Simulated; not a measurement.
# The cost of calculations on BGeHSF

BGeHSF (SMILES FB[S]#[Ge]) has 5 atoms, and is taken here as neutral and with spin multiplicity 2. A run at the CCSD(T)/def2-SVP level (83 basis functions) finished in 14 s, on 1 thread of an Intel Xeon 6975P-C (Granite Rapids).

Neighbour distances: Ge–S 2.36 Å, B–S 1.78 Å, B–F 1.37 Å, B–H 1.20 Å. Single points, computed with an electronic-structure code. Settings: unrestricted. Each run used 1 thread of an Intel Xeon 6975P-C (Granite Rapids).
- PBE0 (def2-TZVPD, 186 functions; also forces): 31 s; energy −2600.08078 hartree, dipole 1.11 D
- MP2 (def2-TZVPP, 166 functions; 16 frozen orbitals): 16 s; energy −2598.46268 hartree, correlation energy −0.72089 hartree
- CCSD(T) (def2-SVP, 83 functions; 16 frozen orbitals): 14 s; energy −2597.80958 hartree, correlation energy −0.62223 hartree

No ratio to PBE0/def2-TZVPD is drawn for MP2/def2-TZVPP or CCSD(T)/def2-SVP, since the runs differ in settings.

Another geometry was used too. Neighbour distances: Ge–S 2.30 Å, B–S 1.75 Å, B–F 1.37 Å, B–H 1.16 Å. Single point, run with an electronic-structure code. Settings: def2-SVP (83 functions); unrestricted; no search from other starts. r²SCAN-D4 took 2.6 s on 1 thread of an Intel Xeon 6975P-C (Granite Rapids). Result: energy −2599.97210 hartree.

The CCSD(T)/def2-SVP run was launched with `dft run input.yaml --threads 1 --pin off --max-ram 2610MiB --events-out events.jsonl --progress --plain --runs-dir runs`.

Each time is the wall time of a single run on a shared host, where other jobs can slow it. The program was a development build of December 2026, and later builds may differ in speed. Unless noted, its times include a search for a lower state from other starts. Results belong to these settings; their convergence is not shown here.
